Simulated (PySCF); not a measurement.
The cost of calculations on C15H24O2

C15H24O2 (SMILES COc1cc(C(C)(C)C)c(O)c(C(C)(C)C)c1) has 41 atoms, and is taken here as neutral and with spin multiplicity 1. An NMR calculation at the PBE0/pcSseg-2 level (948 basis functions) took 2.0 min in PySCF, on 4 threads of an Arm Neoverse V1.

Neighbour distances: C–O 1.36 to 1.40 Å, C–C 1.39 to 1.54 Å, O–H 0.96 Å, C–H 1.09 to 1.11 Å. NMR calculations, computed with PySCF 2.14.0 (with in-house routines). Settings: pcSseg-2 (948 functions); density fitting. Hardware for each run: 4 threads of an Arm Neoverse V1.

Method  Mean C shielding (ppm)  Mean H shielding (ppm)  HOMO–LUMO gap (eV)  Wall time
KT3     108.8                   29.08                   3.79                63 s
PBE0    106.9                   28.95                   5.59                2.0 min

No cost ratio is given, since the runs differ in settings.

Times are wall-clock times, each measured once on a shared host, where other jobs can slow it. The results hold for the settings shown, and need not be converged.
